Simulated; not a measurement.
# The cost of calculations on WMoC2

The system is a crystal of composition WMoC2. A run at the PBE0 level (4 atoms, 6×6×4 k mesh) needed 35 s, on 4 threads of an Arm Neoverse V1. Every run below took under a minute.

Starting cell: 4 atoms, space group Pmm2, edges of 2.831, 2.911 and 5.055 Å, angles of 90°, 10.41 Å³ per atom. Relaxations at fixed volume, computed with an electronic-structure code. Settings: an 8×8×6 k mesh; no spin polarisation. Each one ran with 4 threads of an Arm Neoverse V1.

| Method | Basis | Gap (eV) | Wall time |
| --- | --- | --- | --- |
| LDA | PAW, 420 eV | none | 11 s |
| revPBE-D3(BJ) | PAW, 420 eV | none | 10 s |
| r²SCAN+rVV10 | PAW, 500 eV | none | 28 s |

No ratio to LDA is drawn for r²SCAN+rVV10, since the runs differ in settings.

The cell is the same as at the start above. Single points with forces, stress and populations, computed with an electronic-structure code. Settings: plane waves to 420 eV with PAW; a 6×6×4 k mesh; no spin polarisation. Each run used 4 threads of an Arm Neoverse V1.

| Method | Gap (eV) | Pressure (GPa) | Largest force (eV/Å) | Wall time | Notes |
| --- | --- | --- | --- | --- | --- |
| PBE | none | 1.9 | 0.024 | 1.6 s | also fields on a grid |
| PBE0 | none | −7.8 | 0.044 | 35 s | also DOS |

No ratio is drawn from the two times, since the runs differ in settings.

The PBE0 run was launched with `dft run input.yaml --threads 4 --pin off --max-ram 8192MiB --backend cpu --events-out ev --progress --plain --runs-dir out`.

Times are wall-clock times, each measured once on a shared host, where other jobs can slow it. The program was a development build of December 2026, and later builds may differ in speed. The results hold for the settings shown, and need not be converged.
